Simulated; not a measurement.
# Timings for C2H7Sb: PBE, PBE0 and more

C2H7Sb has 10 atoms, and is taken here with a charge of +1 and with spin multiplicity 2. A run at the PBE0-D4/def2-TZVP level (154 basis functions) took 5.5 s, on 2 threads of an Arm Neoverse V1, building on an earlier run. Every run below took under ten seconds.

Neighbour distances: C–Sb 2.19 Å, C–C 1.52 Å, Sb–H 1.72 Å, C–H 1.10 Å. Single points, computed with an electronic-structure code. Settings: def2-TZVP (154 functions); unrestricted; no search from other starts; core potential; started from an earlier run. Hardware for each run: 2 threads of an Arm Neoverse V1.

| Method | Energy (hartree) | Wall time |
| --- | --- | --- |
| PBE-D4 | −320.23847 | 4.2 s |
| r²SCAN-D4 | −320.39791 | 9.5 s |
| PBE0-D4 | −320.26328 | 5.5 s |

No ratio to PBE-D4 is drawn for r²SCAN-D4 or PBE0-D4, because of a start from an earlier run.

The PBE0-D4 run was launched with `dft run in.yaml --threads 2 --pin off --events-out ev --progress --plain --max-ram 4352MiB`.

Each time is the wall time of a single run on a host shared with other jobs, which makes it rough. The program was a development build of December 2026, and later builds may differ in speed. The results hold for the settings shown, and need not be converged.
